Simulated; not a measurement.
# What r²SCAN and CCSD(T) cost for C5H7NOS

C5H7NOS (SMILES CC(O)C(=S)CC#N) has 15 atoms, and is taken here as neutral and with spin multiplicity 1. A run at the CCSD(T)/def2-SVP level (151 basis functions) finished in 50 s, on 2 threads of an Intel Xeon Platinum 8488C (Sapphire Rapids). Every run below took under a minute.

Neighbour distances include: C–S 1.63 Å, C–O 1.41 Å, C–N 1.16 Å, C–C 1.46 to 1.53 Å. Single points, computed with an electronic-structure code. Each one ran with 2 threads of an Intel Xeon Platinum 8488C (Sapphire Rapids).
- MP2 (def2-TZVPP, 357 functions; 12 frozen orbitals): 19 s; energy −721.77652 hartree, correlation energy −1.41988 hartree
- CCSD(T) (def2-SVP, 151 functions; 12 frozen orbitals): 50 s; energy −721.09905 hartree, correlation energy −1.25051 hartree

No ratio is drawn from the two times, since the runs differ in settings.

Another geometry was used too. Neighbour distances include: C–S 1.62 Å, C–O 1.40 Å, C–N 1.14 Å, C–C 1.44 to 1.54 Å. Single point, computed with an electronic-structure code. Settings: def2-SVP (151 functions); no search from other starts. r²SCAN-D4 took 2.5 s on 2 threads of an Intel Xeon Platinum 8488C (Sapphire Rapids). Result: energy −722.29157 hartree, HOMO–LUMO gap 2.63 eV.

The CCSD(T)/def2-SVP run was launched with `dft run input.yaml --threads 2 --pin off --max-ram 5220MiB --events-out events.jsonl --progress --plain --runs-dir runs`.

Each time is the wall time of a single run on a shared host, where other jobs can slow it. The program was a development build of December 2026, and later builds may differ in speed. Unless noted, its times include a search for a lower state from other starts. The results hold for the settings shown, and need not be converged.
